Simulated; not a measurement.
# Timings for C2H5ClF2Si: LDA, CCSD(T) and more

C2H5ClF2Si (SMILES CC[Si](F)(F)Cl) has 11 atoms, and is taken here as neutral and with spin multiplicity 1. A run at the CCSD(T)/def2-TZVPP level (278 basis functions) took 6.2 min, on 4 threads of an Arm Neoverse V1.

Neighbour distances include: Si–Cl 2.03 Å, Si–F 1.58 Å, Si–C 1.84 Å, C–C 1.53 Å. Single points, computed with an electronic-structure code. Each one ran with 4 threads of an Arm Neoverse V1.

| Method | Basis | Energy (hartree) | Correlation energy (hartree) | HOMO–LUMO gap (eV) | Dipole (D) | Wall time | Notes |
| --- | --- | --- | --- | --- | --- | --- | --- |
| LDA | def2-TZVPP (278 functions) | −1024.29755 | – | 7.66 | – | 1.6 s |  |
| BLYP-D4 | def2-TZVPP (278 functions) | −1028.90786 | – | 7.66 | – | 2.7 s |  |
| B97M-V | def2-TZVPP (278 functions) | −1028.69944 | – | 8.39 | – | 11 s |  |
| r²SCAN-D4 | def2-TZVPP (278 functions) | −1028.77775 | – | 8.75 | 2.37 | 6.0 s | also forces |
| HSE06-D4 | def2-TZVPP (278 functions) | −1028.37774 | – | 9.23 | – | 4.8 s |  |
| LC-ωPBE | def2-TZVPP (278 functions) | −1028.58827 | – | 14.90 | – | 3.3 s |  |
| PBE0-D4 | def2-TZVPP (278 functions) | −1028.40542 | – | 10.01 | – | 4.3 s |  |
| B2PLYP | def2-TZVPP (278 functions) | −1028.53278 | – | – | – | 7.5 s | 14 frozen orbitals |
| MP2 | def2-QZVPP (518 functions) | −1027.60842 | −1.25092 | – | – | 32 s | 14 frozen orbitals |
| RPA@PBE | def2-TZVPP (278 functions) | −1028.07585 | −1.82472 | – | – | 7.5 s | 14 frozen orbitals |
| CCSD(T) | def2-TZVPP (278 functions) | −1027.55687 | −1.23490 | – | – | 6.2 min | 14 frozen orbitals |

On like hardware and at like settings, B2PLYP/def2-TZVPP took about 4.6 times as long as LDA/def2-TZVPP, RPA@PBE/def2-TZVPP about 4.6 times and CCSD(T)/def2-TZVPP about 230 times. No ratio to LDA/def2-TZVPP is drawn for r²SCAN-D4/def2-TZVPP or MP2/def2-QZVPP, since the runs differ in settings.

The CCSD(T)/def2-TZVPP run was launched with `dft run in.yaml --threads 4 --pin off --events-out ev --progress --plain --max-ram 10444MiB`.

Each time is the wall time of a single run on a host shared with other jobs, which makes it rough. The times of the program are those of a development build of December 2026. Unless noted, its times include a search for a lower state from other starts. The results hold for the settings shown, and need not be converged.
